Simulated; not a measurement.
# C4H5NO2 at 4 levels of theory: results, times and hardware

C4H5NO2 (SMILES Nc1ccc(O)o1) has 12 atoms, and is taken here as neutral and with spin multiplicity 1. A run at the CCSD(T)/def2-SVP level (123 basis functions) needed 17 s, on 2 threads of an Intel Xeon Platinum 8488C (Sapphire Rapids). Every run below took under a minute.

Neighbour distances include: C–O 1.34 to 1.37 Å, C–N 1.39 Å, C–C 1.36 to 1.45 Å, O–H 0.97 Å. Single points, run with an electronic-structure code. Hardware for each run: 2 threads of an Intel Xeon Platinum 8488C (Sapphire Rapids).

| Method | Basis | Energy (hartree) | Correlation energy (hartree) | HOMO–LUMO gap (eV) | Dipole (D) | Wall time | Notes |
| --- | --- | --- | --- | --- | --- | --- | --- |
| PBE0 | def2-SVPD (186 functions) | −359.96731 | – | 5.82 | 1.81 | 4.8 s | also forces |
| MP2 | def2-TZVPP (287 functions) | −359.97090 | −1.30660 | – | – | 9.9 s | 7 frozen orbitals |
| CCSD(T) | def2-SVP (123 functions) | −359.36928 | −1.12302 | – | – | 17 s | 7 frozen orbitals |

No ratio to PBE0/def2-SVPD is drawn for MP2/def2-TZVPP or CCSD(T)/def2-SVP, since the runs differ in settings.

Another geometry was used too. Neighbour distances include: C–O 1.35 to 1.36 Å, C–N 1.39 Å, C–C 1.35 to 1.43 Å, O–H 0.96 Å. Single point, computed with an electronic-structure code. Settings: def2-SVP (123 functions); no search from other starts. r²SCAN-D4 took 1.4 s on 2 threads of an Intel Xeon Platinum 8488C (Sapphire Rapids). Result: energy −360.14279 hartree, HOMO–LUMO gap 4.67 eV.

The CCSD(T)/def2-SVP run was launched with `dft run input.yaml --threads 2 --pin off --max-ram 5220MiB --events-out events.jsonl --progress --plain --runs-dir runs`.

Each time is the wall time of a single run on a shared host, where other jobs can slow it. The program was a development build of December 2026, and later builds may differ in speed. Unless noted, its times include a search for a lower state from other starts. The results hold for the settings shown, and need not be converged.
